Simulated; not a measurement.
Timings for Sb2Te: PBE, RPA@PBE and more

Sb2Te has 3 atoms, and is taken here as neutral and with spin multiplicity 5, which need not be its ground state. A run at the RPA@PBE/def2-TZVP level (150 basis functions) took 6.5 s, on 4 threads of an Arm Neoverse V1, building on an earlier run. Every run below took under ten seconds.

Neighbour distances: Sb–Te 2.76 Å. Single points, computed with an electronic-structure code. Settings: def2-TZVP (150 functions); unrestricted; no search from other starts; core potential; started from an earlier run. Each one ran with 4 threads of an Arm Neoverse V1.

Method        Energy (hartree)  Correlation energy (hartree)  Wall time  Notes
PBE-D4        −748.54963        –                             2.8 s
revPBE-D4     −748.70785        –                             2.8 s
r²SCAN-D4     −748.85401        –                             6.0 s
HF            −745.60293        –                             3.2 s
CAM-B3LYP-D4  −748.52497        –                             4.9 s
PBE0-D4       −748.58756        –                             3.9 s
r²SCANh-D4    −748.81928        –                             7.5 s
MP2           −746.66262        −1.05968                      4.0 s      12 frozen orbitals
RPA@PBE       −746.95062        −1.39599                      6.5 s      12 frozen orbitals

No ratio to PBE-D4 is drawn for the higher levels, because of a start from an earlier run.

The RPA@PBE run was launched with:
    dft run in.yaml --threads 4 --pin off --events-out ev --progress --plain --max-ram 3916MiB

Times are wall-clock times, each measured once on a shared host, where other jobs can slow it. The program was a development build of December 2026, and later builds may differ in speed. The results hold for the settings shown, and need not be converged.
